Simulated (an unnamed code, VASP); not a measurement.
# The cost of calculations on InBiTe3

The system is a crystal of composition InBiTe3. A relaxation of cell and atoms at the r²SCAN+rVV10 level (10 atoms, 4×4×4 k mesh) needed 3.9 min in the unnamed code, on 4 threads of an Arm Neoverse V1.

Starting cell: 10 atoms, space group R3c, edges of 8.058 Å, angles of 57.1°, 34.54 Å³ per atom. Relaxation of cell and atoms, computed with the unnamed code. Further output: fields on a grid. Settings: plane waves to 500 eV with PAW; a 4×4×4 k mesh; no spin polarisation. r²SCAN+rVV10 took 3.9 min on 4 threads of an Arm Neoverse V1. Result: relaxed volume 34.95 Å³/atom, gap 0.74 eV.

The cell is the same as at the start above. Single point with forces, stress and fields on a grid, computed with VASP 6.6.1. Settings: plane waves to 500 eV with PAW (Bi_d, In_d, Te); a 4×4×4 k mesh; no spin polarisation; PBEsol. Result: gap 0.64 eV, pressure 0.0 GPa, largest force 0.006 eV/Å.

The r²SCAN+rVV10 run was launched with `dft run input.yaml --threads 4 --pin off --max-ram 4608MiB --backend cpu --events-out ev --progress --plain --runs-dir out`.

Times are wall-clock times, each measured once on a host shared with other jobs, which makes it rough. The times of the unnamed code are those of a development build of December 2026. Gaps are read on the k mesh, which can miss the band edges. The results hold for the settings shown, and need not be converged.
